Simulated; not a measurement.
# What PBE and HSE06 cost for In26P28

The system is a supercell of composition In26P28. A run at the HSE06 level (54 atoms, 1×1×1 shifted k mesh) needed 44 s, on one NVIDIA H100 GPU and 2 threads of an AMD EPYC 7R13 (Zen 3), building on an earlier run. Every run below took under a minute.

Cell: 54 atoms, edges of 12.533 Å, angles of 60°, 25.78 Å³ per atom. Single points with forces, run with an electronic-structure code. Settings: no spin polarisation. Each run used one NVIDIA H100 GPU and 2 threads of an AMD EPYC 7R13 (Zen 3).
- PBE (plane waves to 420 eV with PAW (an earlier set); 2×2×2 shifted mesh; started from an earlier run; also populations and analysis of states): 16 s; gap 0.55 eV, largest force 0.030 eV/Å
- r²SCAN (plane waves to 500 eV with PAW (an earlier set); 2×2×2 shifted mesh): 13 s; gap 0.71 eV, largest force 0.116 eV/Å
- HSE06 (plane waves to 420 eV with PAW (an earlier set); 1×1×1 shifted mesh; started from an earlier run; also populations and analysis of states): 44 s; largest force 0.541 eV/Å

No ratio to PBE is drawn for r²SCAN or HSE06, since the runs differ in settings. At one k point in this cell, the results of HSE06 may be off.

Times are wall-clock times, each measured once on a host shared with other jobs, which makes it rough. Other jobs may have used the GPU too. The program was a development build of December 2026, and later builds may differ in speed. Gaps lie between the cell's highest filled and lowest empty level on the k mesh. Results belong to these settings; their convergence is not shown here.
